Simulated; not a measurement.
# Timings for C3H6Se: PBE, CCSD(T) and more

C3H6Se (SMILES C1C[Se]C1) has 10 atoms, and is taken here as neutral and with spin multiplicity 1. A run at the CCSD(T)/def2-TZVPP level (225 basis functions) finished in 2.1 min, on 4 threads of an Arm Neoverse V1.

Neighbour distances: C–Se 1.98 Å, C–C 1.53 Å, C–H 1.09 Å. Single points, run with an electronic-structure code. Each run used 4 threads of an Arm Neoverse V1.

| Method | Basis | Energy (hartree) | Correlation energy (hartree) | HOMO–LUMO gap (eV) | Dipole (D) | Wall time | Notes |
| --- | --- | --- | --- | --- | --- | --- | --- |
| PBE-D4 | def2-TZVPP (225 functions) | −2518.98583 | – | 3.55 | 1.77 | 2.5 s | also forces |
| r²SCAN-D4 | def2-TZVPP (225 functions) | −2519.41769 | – | 3.99 | 1.92 | 4.9 s | also forces |
| B3LYP-D4 | def2-TZVPP (225 functions) | −2519.55479 | – | 5.15 | 1.82 | 4.4 s | also forces |
| PBE0-D4 | def2-TZVPP (225 functions) | −2519.08150 | – | 5.63 | – | 2.8 s |  |
| ωB97X-V | def2-TZVPP (225 functions) | −2519.25022 | – | 10.06 | – | 7.5 s |  |
| B2PLYP | def2-TZVPP (225 functions) | −2519.01025 | – | – | – | 5.0 s | 12 frozen orbitals |
| MP2 | def2-QZVPP (440 functions) | −2518.13020 | −1.12250 | – | – | 23 s | 12 frozen orbitals |
| CCSD(T) | def2-TZVPP (225 functions) | −2517.80881 | −0.85366 | – | – | 2.1 min | 12 frozen orbitals |

At the same numerical settings on the same kind of machine, r²SCAN-D4/def2-TZVPP took about 2.0 times as long as PBE-D4/def2-TZVPP, and B3LYP-D4/def2-TZVPP about 1.8 times. No ratio to PBE-D4/def2-TZVPP is drawn for the other higher levels, since the runs differ in settings.

The CCSD(T)/def2-TZVPP run was launched with `dft run in.yaml --threads 4 --pin off --events-out ev --progress --plain --max-ram 10444MiB`.

Each time is the wall time of a single run on a shared host, where other jobs can slow it. The program was a development build of December 2026, and later builds may differ in speed. Unless noted, its times include a search for a lower state from other starts. The results hold for the settings shown, and need not be converged.
